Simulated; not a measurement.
Timings for LiScS2: PBE, G₀W₀@PBE and more

The system is a crystal of composition LiScS2. A run at the G₀W₀@PBE level (4 atoms, 4×4×4 k mesh) needed 7.1 min, on 2 threads of an Arm Neoverse V2. Every run below took under ten minutes.

Cell: 4 atoms, space group R-3m, edges of 6.439 Å, angles of 33.3°, 17.92 Å³ per atom. Single points, run with an electronic-structure code. Settings: no spin polarisation.

Method      Basis        k mesh  Gap (eV)  Pressure (GPa)  Largest force (eV/Å)  Wall time  Hardware                                        Notes
PBE         PAW, 420 eV  8×8×8   1.51      0.4             0.061                 3.2 s      2 threads, Intel Xeon 6975P-C (Granite Rapids)  also forces, stress, bands on a path and fields on a grid
r²SCAN      PAW, 500 eV  8×8×8   1.87      0.0             0.000                 5.5 s      2 threads, Intel Xeon 6975P-C (Granite Rapids)  also forces, stress and bands on a path
HF          PAW, 420 eV  6×6×6   9.15      6.7             0.232                 2.5 min    2 threads, Intel Xeon 6975P-C (Granite Rapids)  also forces, stress, bands on a path and fields on a grid
HSE06       PAW, 420 eV  6×6×6   2.52      −0.5            0.040                 3.6 min    2 threads, Intel Xeon 6975P-C (Granite Rapids)  also forces, stress and bands on a path
PBE0        PAW, 420 eV  6×6×6   3.21      −0.6            0.044                 3.8 min    2 threads, Intel Xeon 6975P-C (Granite Rapids)  also forces, stress and bands on a path
G₀W₀@HSE06  PAW, 420 eV  4×4×4   3.30      –               –                     4.2 min    2 threads, Arm Neoverse V2                      269 empty bands; screening to 140 eV; contour deformation
G₀W₀@LDA    PAW, 420 eV  4×4×4   2.88      –               –                     2.0 min    2 threads, Arm Neoverse V2                      269 empty bands; screening to 140 eV; contour deformation
G₀W₀@PBE    PAW, 420 eV  4×4×4   3.00      –               –                     7.1 min    2 threads, Arm Neoverse V2                      495 empty bands; screening to 210 eV; contour deformation

No ratio to PBE is drawn for the higher levels, since the runs differ in hardware or settings. The 3.30 eV of G₀W₀@HSE06 is a quasiparticle gap; its starting point has 2.52 eV.

The starting cell is the same as above. Relaxation of cell and atoms, computed with an electronic-structure code. Settings: plane waves to 420 eV with PAW; a 6×6×6 k mesh; no spin polarisation. HSE06 took 3.2 min on 2 threads of an Intel Xeon 6975P-C (Granite Rapids). Result: relaxed volume 17.80 Å³/atom, gap 2.51 eV.

Starting cell: 4 atoms, space group R-3m, edges of 6.450 Å, angles of 33.3°, 17.99 Å³ per atom. Relaxations of cell and atoms, run with an electronic-structure code. Settings: an 8×8×8 k mesh; no spin polarisation. Each one ran with 2 threads of an Intel Xeon 6975P-C (Granite Rapids).

Method  Basis        Relaxed volume (Å³/atom)  Gap (eV)  Wall time  Notes
PBEsol  PAW, 420 eV  17.28                     1.33      9.9 s      also fields on a grid
r²SCAN  PAW, 500 eV  17.92                     1.87      16 s

No ratio is drawn from the two times, since the runs differ in settings.

The G₀W₀@PBE run was launched with:
    dft run input.yaml --threads 2 --pin off --max-ram 3686MiB --backend cpu --events-out ev --progress --plain --runs-dir out

Each time is the wall time of a single run on a host shared with other jobs, which makes it rough. The times of the program are those of a development build of December 2026. Gaps are read on the k mesh, which can miss the band edges. The results hold for the settings shown, and need not be converged.
